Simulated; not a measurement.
# What HF and r²SCAN cost for CH4CuFSi

CH4CuFSi (SMILES [CH3][Cu-][SiH+]F) has 8 atoms, and is taken here as neutral and with spin multiplicity 1. A run at the r²SCAN-D4/def2-SVP level (97 basis functions) needed 6.3 s, on 1 thread of an Intel Xeon at 2.5 GHz (Skylake/Cascade Lake).

Neighbour distances include: Cu–Si 2.24 Å, Cu–C 2.02 Å, Si–F 1.63 Å, Si–H 1.48 Å. Single points, computed with an electronic-structure code. Hardware for each run: 1 thread of an Intel Xeon at 2.5 GHz (Skylake/Cascade Lake).
- r²SCAN-D4 (def2-SVP, 97 functions; no search from other starts): 6.3 s; energy −2069.82599 hartree
- HF (STO-3G, 41 functions): 14 s; energy −2043.64337 hartree

No ratio is drawn from the two times, since the runs differ in settings. A busy host probably lengthened the run of HF/STO-3G.

The r²SCAN-D4/def2-SVP run was launched with `dft run input.yaml --threads 1 --pin off --max-ram 2610MiB --events-out events.jsonl --progress --plain --runs-dir runs`.

Each time is the wall time of a single run on a host shared with other jobs, which makes it rough. The times of the program are those of a development build of December 2026. Unless noted, its times include a search for a lower state from other starts. The results hold for the settings shown, and need not be converged.
